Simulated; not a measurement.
# CH3GeN: results and run times by method

CH3GeN (SMILES C[N+]#[Ge-]) has 6 atoms, and is taken here as neutral and with spin multiplicity 3, which need not be its ground state. A run at the PBE0/def2-TZVPD level (155 basis functions) needed 68 s, on 2 threads of an Arm Neoverse V2. Every run below took under five minutes.

Neighbour distances: Ge–N 1.65 Å, C–N 1.41 Å, C–H 1.10 Å. Single point, computed with an electronic-structure code. Settings: def2-TZVPD (155 functions); unrestricted. PBE0 took 68 s on 2 threads of an Arm Neoverse V2. Result: energy −2171.18589 hartree.

Another geometry was used too. Neighbour distances: Ge–N 1.63 Å, C–N 1.42 Å, C–H 1.09 Å. Single point, run with an electronic-structure code. Settings: def2-SVP (75 functions); unrestricted; no search from other starts. r²SCAN-D4 took 4.8 s on 2 threads of an Arm Neoverse V2. Result: energy −2171.12424 hartree.

The PBE0/def2-TZVPD run was launched with `dft run input.yaml --threads 2 --pin off --max-ram 4350MiB --events-out events.jsonl --progress --plain --runs-dir runs`.

Each time is the wall time of a single run on a shared host, where other jobs can slow it. The program was a development build of December 2026, and later builds may differ in speed. Unless noted, its times include a search for a lower state from other starts. The results hold for the settings shown, and need not be converged.
